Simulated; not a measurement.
# CH6F2SiSn: results and run times by method

CH6F2SiSn (SMILES [CH3][SnH]([F])[SiH2]F) has 11 atoms, and is taken here as neutral and with spin multiplicity 1. A run at the CCSD(T)/def2-TZVPP level (269 basis functions) needed 3.6 s, on one NVIDIA H100 GPU and 2 threads of an AMD EPYC 7R13 (Zen 3). Every run below took under a minute.

Neighbour distances include: Sn–Si 2.58 Å, Sn–F 1.94 Å, Sn–C 2.13 Å, Si–F 1.61 Å. Single points, run with an electronic-structure code. Settings: core potential.

| Method | Basis | Energy (hartree) | Correlation energy (hartree) | HOMO–LUMO gap (eV) | Dipole (D) | Wall time | Hardware | Notes |
| --- | --- | --- | --- | --- | --- | --- | --- | --- |
| PBE-D4 | def2-TZVPP (269 functions) | −745.00216 | – | 5.03 | 2.75 | 4.4 s | 2 threads, AMD EPYC 7R13 (Zen 3) | also forces |
| r²SCAN-D4 | def2-TZVPP (269 functions) | −745.35079 | – | 5.62 | 2.85 | 7.5 s | 2 threads, AMD EPYC 7R13 (Zen 3) | also forces |
| B3LYP-D4 | def2-TZVPP (269 functions) | −745.51695 | – | 6.62 | 2.92 | 8.5 s | 2 threads, AMD EPYC 7R13 (Zen 3) | also forces |
| PBE0-D4 | def2-TZVPP (269 functions) | −745.04818 | – | 7.02 | – | 6.0 s | 2 threads, AMD EPYC 7R13 (Zen 3) |  |
| ωB97M-V | def2-TZVPP (269 functions) | −745.25075 | – | 10.67 | 2.92 | 18 s | 2 threads, AMD EPYC 7R13 (Zen 3) | also forces |
| B2PLYP | def2-TZVPP (269 functions) | −744.92700 | – | – | – | 10 s | 2 threads, AMD EPYC 7R13 (Zen 3) | 12 frozen orbitals |
| MP2 | def2-QZVPP (503 functions) | −744.16929 | −1.41307 | – | – | 3.1 s | 1 × NVIDIA H100 + 2 threads, AMD EPYC 7R13 (Zen 3) | 12 frozen orbitals |
| CCSD(T) | def2-TZVPP (269 functions) | −743.92651 | −1.19375 | – | – | 3.6 s | 1 × NVIDIA H100 + 2 threads, AMD EPYC 7R13 (Zen 3) | 12 frozen orbitals |

With matching settings and hardware, r²SCAN-D4/def2-TZVPP took about 1.7 times as long as PBE-D4/def2-TZVPP, and ωB97M-V/def2-TZVPP about 4.1 times. No ratio to PBE-D4/def2-TZVPP is drawn for some of the others, since the runs differ in hardware or settings.

Neighbour distances at the start include: Sn–Si 2.60 Å, Sn–F 1.98 Å, Sn–C 2.16 Å, Si–F 1.65 Å. Geometry optimisation, computed with an electronic-structure code. Settings: def2-TZVP (216 functions); core potential. PBE0-D4 took 24 s on one NVIDIA H100 GPU and 2 threads of an AMD EPYC 7R13 (Zen 3). Result: energy −745.04649 hartree, dipole 2.93 D.

The CCSD(T)/def2-TZVPP run was launched with `dft run in.yaml --threads 2 --pin off --events-out ev --progress --plain --max-ram 22528MiB --backend cuda --devices 0, --max-vram 18GiB`.

Each time is the wall time of a single run on a shared host, where other jobs can slow it. Other jobs may have used the GPU too. The times of the program are those of a development build of December 2026. Unless noted, its times include a search for a lower state from other starts. The results hold for the settings shown, and need not be converged.
